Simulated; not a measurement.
# How long does r²SCAN take for C3H2LiNa?

C3H2LiNa has 7 atoms, and is taken here as neutral and with spin multiplicity 1. A run at the r²SCAN-D4/def2-SVP level (76 basis functions) needed 2.4 s, on 2 threads of an Intel Xeon at 2.5 GHz (Skylake/Cascade Lake).

Neighbour distances: Na–C 2.31 to 2.64 Å, C–C 1.23 to 1.43 Å, Li–C 1.82 Å, C–H 1.09 Å. Single points, computed with an electronic-structure code. Each one ran with 2 threads of an Intel Xeon at 2.5 GHz (Skylake/Cascade Lake).
- r²SCAN-D4 (def2-SVP, 76 functions; no search from other starts): 2.4 s; energy −284.98499 hartree
- HF (STO-3G, 31 functions): 0.31 s; energy −280.43657 hartree

No cost ratio is given, since the runs differ in settings.

The r²SCAN-D4/def2-SVP run was launched with `dft run input.yaml --threads 2 --pin off --max-ram 4350MiB --events-out events.jsonl --progress --plain --runs-dir runs`.

Each time is the wall time of a single run on a host shared with other jobs, which makes it rough. The times of the program are those of a development build of December 2026. Unless noted, its times include a search for a lower state from other starts. The results hold for the settings shown, and need not be converged.
